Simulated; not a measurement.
# The cost of calculations on C2H8O2Sn

C2H8O2Sn has 13 atoms, and is taken here as neutral and with spin multiplicity 1. A run at the r²SCAN-D4/def2-SVP level (122 basis functions) took 2.0 s, on 2 threads of an Arm Neoverse V2. Every run below took under ten seconds.

Neighbour distances include: Sn–O 2.05 Å, C–O 1.40 to 1.42 Å, Sn–H 1.92 Å, O–H 0.96 Å. No bond of normal length joins CH4OSn and CH4O, which come within 2.55 Å. Single points, computed with an electronic-structure code. Each one ran with 2 threads of an Arm Neoverse V2.
- r²SCAN-D4 (def2-SVP, 122 functions; no search from other starts; core potential): 2.0 s; energy −445.52396 hartree
- HF (STO-3G, 55 functions): 0.42 s; energy −6190.37091 hartree

No ratio is drawn from the two times, since the runs differ in settings.

The r²SCAN-D4/def2-SVP run was launched with `dft run input.yaml --threads 2 --pin off --max-ram 4350MiB --events-out events.jsonl --progress --plain --runs-dir runs`.

Each time is the wall time of a single run on a shared host, where other jobs can slow it. The times of the program are those of a development build of December 2026. Unless noted, its times include a search for a lower state from other starts. The results hold for the settings shown, and need not be converged.
